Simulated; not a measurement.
# Ga47SnO72 at 2 levels of theory: results, times and hardware

The system is a supercell of composition Ga47SnO72 with a charge of −1 per cell. A run at the HSE06 level (120 atoms, 1×1×1 shifted k mesh) finished in 56 s, on one NVIDIA GB200 GPU and 8 threads of an Arm Neoverse V2.

Cell: 120 atoms, edges of 12.277, 9.142 and 11.621 Å, angles of 90°, 103.7° and 90°, 10.56 Å³ per atom. Single point with forces, populations and analysis of states, run with an electronic-structure code. Settings: plane waves to 420 eV with PAW; a 1×1×1 shifted k mesh; no spin polarisation; symmetry off. HSE06 took 56 s on one NVIDIA GB200 GPU and 8 threads of an Arm Neoverse V2. Result: gap 0.94 eV, largest force 0.516 eV/Å.

At one k point in this cell, the results of HSE06 may be off. The forces show that the atoms are well away from equilibrium.

Starting cell: 120 atoms, edges of 12.277, 9.142 and 11.621 Å, angles of 90°, 103.7° and 90°, 10.56 Å³ per atom. Its atoms' positions may differ from those above. Relaxation of the atoms, run with an electronic-structure code. Further output: populations. Settings: plane waves to 420 eV with PAW; a 1×1×1 shifted k mesh; no spin polarisation; symmetry off. PBEsol took 8.3 s on one NVIDIA GB200 GPU and 8 threads of an Arm Neoverse V2. Result: gap 0.70 eV.

The HSE06 run was launched with `dft run in.yaml --threads 8 --pin off --max-ram 118750MiB --runs-dir r --events-out ev --progress --plain --backend cuda --devices 0, --max-vram 170GiB`.

Each time is the wall time of a single run on a host shared with other jobs, which makes it rough. Other jobs may have used the GPU too. The program was a development build of December 2026, and later builds may differ in speed. Gaps lie between the cell's highest filled and lowest empty level on the k mesh. Results belong to these settings; their convergence is not shown here.
